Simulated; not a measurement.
# How long does BHLYP take for SiH4SCl2?

SiH4SCl2 has 8 atoms, and is taken here as neutral and with spin multiplicity 1. A geometry optimisation at the BHLYP-D4/def2-SVP level (92 basis functions) needed 28 s, on 2 threads of an Arm Neoverse V1.

Neighbour distances at the start include: Si–Cl 2.05 Å, Si–S 2.15 Å, S–H 1.34 Å, Si–H 1.46 Å. No bond of normal length joins SiH2SCl2 and H2, which come within 1.93 Å. Geometry optimisation, run with an electronic-structure code. Settings: def2-SVP (92 functions). BHLYP-D4 took 28 s on 2 threads of an Arm Neoverse V1. Result: energy −1610.08356 hartree, dipole 1.60 D.

Neighbour distances at the start include: Si–Cl 2.05 Å, Si–S 2.15 Å, S–H 1.33 Å, Si–H 1.45 Å. No bond of normal length joins SiH2SCl2 and H2, which come within 1.96 Å. Geometry optimisation, computed with an electronic-structure code. Settings: 6-31G* (84 functions). HF took 17 s on 1 thread of an Intel Xeon 6975P-C (Granite Rapids). Result: energy −1607.81166 hartree, dipole 2.13 D.

The BHLYP-D4/def2-SVP run was launched with `dft run input.yaml --threads 2 --pin off --max-ram 3072MiB --backend cpu --events-out ev --progress --plain --runs-dir out`.

Times are wall-clock times, each measured once on a shared host, where other jobs can slow it. The times of the program are those of a development build of December 2026. Unless noted, its times include a search for a lower state from other starts. Results belong to these settings; their convergence is not shown here.
